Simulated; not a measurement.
# Al2SnAsH2: results and run times by method

Al2SnAsH2 (SMILES [AlH]1[AlH][Sn]=[As]1) has 6 atoms, and is taken here as neutral and with spin multiplicity 2. A run at the r²SCAN-D4/def2-SVP level (104 basis functions) took 5.4 s, on 2 threads of an Intel Xeon Platinum 8259CL (Cascade Lake).

Neighbour distances include: Sn–As 2.55 Å, Al–Sn 2.69 Å, Al–As 2.38 Å, Al–Al 2.63 Å. Single points, run with an electronic-structure code. Settings: unrestricted. Each run used 2 threads of an Intel Xeon Platinum 8259CL (Cascade Lake).

| Method | Basis | Energy (hartree) | Wall time | Notes |
| --- | --- | --- | --- | --- |
| r²SCAN-D4 | def2-SVP (104 functions) | −2935.83609 | 5.4 s | no search from other starts; core potential |
| HF | STO-3G (65 functions) | −8651.73062 | 16 s |  |

No cost ratio is given, since the runs differ in settings. ⟨S²⟩ of the unrestricted determinant reaches 1.57, against 0.75 for a pure spin state.

The r²SCAN-D4/def2-SVP run was launched with `dft run input.yaml --threads 2 --pin off --max-ram 4350MiB --events-out events.jsonl --progress --plain --runs-dir runs`.

Times are wall-clock times, each measured once on a host shared with other jobs, which makes it rough. The times of the program are those of a development build of December 2026. Unless noted, its times include a search for a lower state from other starts. Results belong to these settings; their convergence is not shown here.
